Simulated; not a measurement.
# What r²SCAN and B3LYP cost for C7H7F

C7H7F (SMILES Cc1ccc(F)cc1) has 15 atoms, and is taken here as neutral and with spin multiplicity 3, which need not be its ground state. A run at the B3LYP-D4/def2-TZVP level (290 basis functions) finished in 28 s, on 4 threads of an Intel Xeon 6975P-C (Granite Rapids). Every run below took under a minute.

Neighbour distances: C–F 1.35 Å, C–C 1.38 to 1.51 Å, C–H 1.08 to 1.09 Å. Single point with forces, run with an electronic-structure code. Settings: def2-TZVP (290 functions); unrestricted. B3LYP-D4 took 28 s on 4 threads of an Intel Xeon 6975P-C (Granite Rapids). Result: energy −370.81762 hartree, dipole 1.93 D.

Another geometry was used too. Neighbour distances: C–F 1.35 Å, C–C 1.38 to 1.50 Å, C–H 1.08 to 1.09 Å. Single point, run with an electronic-structure code. Settings: def2-SVP (147 functions); unrestricted; no search from other starts. r²SCAN-D4 took 5.4 s on 4 threads of an Arm Neoverse V1. Result: energy −370.17412 hartree.

The B3LYP-D4/def2-TZVP run was launched with `dft run input.yaml --threads 4 --pin off --max-ram 11264MiB --backend cpu --events-out ev --progress --plain --runs-dir out`.

Times are wall-clock times, each measured once on a host shared with other jobs, which makes it rough. The program was a development build of December 2026, and later builds may differ in speed. Unless noted, its times include a search for a lower state from other starts. The results hold for the settings shown, and need not be converged.
